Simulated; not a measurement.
# How long does r²SCANh take for C2H5N3?

C2H5N3 (SMILES N=CN=CN) has 10 atoms, and is taken here as neutral and with spin multiplicity 3, which need not be its ground state. A run at the r²SCANh-D3(BJ)-ATM/cc-pVTZ level (220 basis functions) took 66 s, on 2 threads of an Intel Xeon Platinum 8488C (Sapphire Rapids).

Neighbour distances: C–N 1.26 to 1.39 Å, N–H 1.00 to 1.02 Å, C–H 1.10 Å. Single point, run with an electronic-structure code. Settings: cc-pVTZ (220 functions); unrestricted; scalar-relativistic. r²SCANh-D3(BJ)-ATM took 66 s on 2 threads of an Intel Xeon Platinum 8488C (Sapphire Rapids). Result: energy −243.36767 hartree.

Another geometry was used too. Neighbour distances: C–N 1.22 to 1.38 Å, N–H 0.95 to 1.02 Å, C–H 1.10 to 1.11 Å. The geometry need not be a minimum. Single point with forces, computed with an electronic-structure code. Settings: aug-pcseg-2 (345 functions); unrestricted. wPBEh took 3.4 min on 2 threads of an Intel Xeon Platinum 8488C (Sapphire Rapids). Result: energy −243.14098 hartree, dipole 4.47 D.

The r²SCANh-D3(BJ)-ATM/cc-pVTZ run was launched with `dft run in.yaml --threads 2 --pin off --events-out ev --progress --plain --max-ram 4352MiB`.

Each time is the wall time of a single run on a host shared with other jobs, which makes it rough. The program was a development build of December 2026, and later builds may differ in speed. Unless noted, its times include a search for a lower state from other starts. The results hold for the settings shown, and need not be converged.
